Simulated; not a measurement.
# CO3Si: results and run times by method

CO3Si (SMILES O=[Si-]12O[C+]1O2) has 5 atoms, and is taken here as neutral and with spin multiplicity 1. A run at the CCSD(T)/def2-TZVP level (161 basis functions) finished in 2.0 min, on 1 thread of an Arm Neoverse N1. Every run below took under five minutes.

Neighbour distances: Si–O 1.54 to 1.81 Å, Si–C 2.23 Å, C–O 1.33 Å. Single points, run with an electronic-structure code. Hardware for each run: 1 thread of an Arm Neoverse N1.
- PBE0 (def2-TZVPD, 200 functions; also forces): 14 s; energy −552.96968 hartree, HOMO–LUMO gap 5.45 eV, dipole 0.55 D
- CCSD(T) (def2-TZVP, 161 functions; 9 frozen orbitals): 2.0 min; energy −552.47022 hartree, correlation energy −0.99277 hartree

No cost ratio is given, since the runs differ in settings.

Another geometry was used too. Neighbour distances: Si–O 1.49 to 1.68 Å, Si–C 2.16 Å, C–O 1.35 Å. Single point, run with an electronic-structure code. Settings: def2-SVP (74 functions); no search from other starts. r²SCAN-D4 took 3.3 s on 1 thread of an Arm Neoverse N1. Result: energy −552.78733 hartree.

The CCSD(T)/def2-TZVP run was launched with `dft run input.yaml --threads 1 --pin off --max-ram 2610MiB --events-out events.jsonl --progress --plain --runs-dir runs`.

Each time is the wall time of a single run on a host shared with other jobs, which makes it rough. The program was a development build of December 2026, and later builds may differ in speed. Unless noted, its times include a search for a lower state from other starts. The results hold for the settings shown, and need not be converged.
